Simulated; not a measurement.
Timings for C2H6ClGaSi: LDA, CCSD(T) and more

C2H6ClGaSi (SMILES C=C(Cl)[SiH2][GaH2]) has 11 atoms, and is taken here as neutral and with spin multiplicity 1. A run at the CCSD(T)/def2-TZVPP level (278 basis functions) finished in 6.8 min, on 4 threads of an Arm Neoverse V1. Every run below took under ten minutes.

Neighbour distances include: Ga–Si 2.41 Å, C–Cl 1.74 Å, Si–C 1.88 Å, C–C 1.33 Å. Single points, computed with an electronic-structure code. Each run used 4 threads of an Arm Neoverse V1.

Method        Basis                       Energy (hartree)  Correlation energy (hartree)  HOMO–LUMO gap (eV)  Dipole (D)  Wall time  Notes
LDA           def2-TZVPP (278 functions)  −2747.94698       –                             3.30                –           2.2 s
BLYP-D4       def2-TZVPP (278 functions)  −2754.42355       –                             3.30                –           3.9 s
B97M-V        def2-TZVPP (278 functions)  −2753.82430       –                             3.70                –           17 s
r²SCAN-D4     def2-TZVPP (278 functions)  −2754.26462       –                             3.84                1.43        9.0 s      also forces
CAM-B3LYP-D4  def2-TZVPP (278 functions)  −2754.47787       –                             7.52                –           7.5 s
HSE06-D4      def2-TZVPP (278 functions)  −2753.74231       –                             4.57                –           7.0 s
PBE0-D4       def2-TZVPP (278 functions)  −2753.76274       –                             5.33                –           6.5 s
PBE-QIDH      def2-TZVPP (278 functions)  −2753.23246       –                             –                   –           11 s       21 frozen orbitals
MP2           def2-QZVPP (523 functions)  −2752.14816       −1.16110                      –                   –           45 s       21 frozen orbitals
RPA@PBE       def2-TZVPP (278 functions)  −2752.29771       −1.45629                      –                   –           8.0 s      21 frozen orbitals
CCSD(T)       def2-TZVPP (278 functions)  −2751.87926       −0.95775                      –                   –           6.8 min    21 frozen orbitals

On like hardware and at like settings, PBE-QIDH/def2-TZVPP took about 5.1 times as long as LDA/def2-TZVPP, RPA@PBE/def2-TZVPP about 3.7 times and CCSD(T)/def2-TZVPP about 190 times. No ratio to LDA/def2-TZVPP is drawn for r²SCAN-D4/def2-TZVPP or MP2/def2-QZVPP, since the runs differ in settings.

The CCSD(T)/def2-TZVPP run was launched with:
    dft run in.yaml --threads 4 --pin off --events-out ev --progress --plain --max-ram 10444MiB

Each time is the wall time of a single run on a shared host, where other jobs can slow it. The program was a development build of December 2026, and later builds may differ in speed. Unless noted, its times include a search for a lower state from other starts. The results hold for the settings shown, and need not be converged.
